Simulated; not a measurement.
# NaLi3S2 at 3 levels of theory: results, times and hardware

The system is a crystal of composition NaLi3S2. A run at the HSE06 level (6 atoms, 6×6×4 k mesh) finished in 56 s, on 1 thread of an AMD EPYC 9R45 (Zen 5). Every run below took under a minute.

Cell: 6 atoms, space group P-3m1, edges of 4.079, 4.079 and 6.720 Å, angles of 90°, 90° and 120°, 16.14 Å³ per atom. Single points, computed with an electronic-structure code. Settings: a 6×6×4 k mesh; no spin polarisation. Hardware for each run: 1 thread of an AMD EPYC 9R45 (Zen 5).

| Method | Basis | Gap (eV) | Pressure (GPa) | Largest force (eV/Å) | Wall time | Notes |
| --- | --- | --- | --- | --- | --- | --- |
| PBE | PAW, 420 eV | 3.49 | – | – | 1.8 s | started from an earlier run; also analysis of states |
| r²SCAN | PAW, 500 eV | 4.23 | – | – | 4.0 s | started from an earlier run; also analysis of states |
| HSE06 | PAW, 420 eV | 4.53 | −0.8 | 0.045 | 56 s | also forces, stress, DOS, populations and fields on a grid |

No ratio to PBE is drawn for r²SCAN or HSE06, since the runs differ in settings. The gap is 1.04 eV wider with HSE06 than with PBE.

The HSE06 run was launched with `dft run input.yaml --threads 1 --pin off --max-ram 2560MiB --backend cpu --events-out ev --progress --plain --runs-dir out`.

Each time is the wall time of a single run on a shared host, where other jobs can slow it. The times of the program are those of a development build of December 2026. Gaps are read on the k mesh, which can miss the band edges. The results hold for the settings shown, and need not be converged.
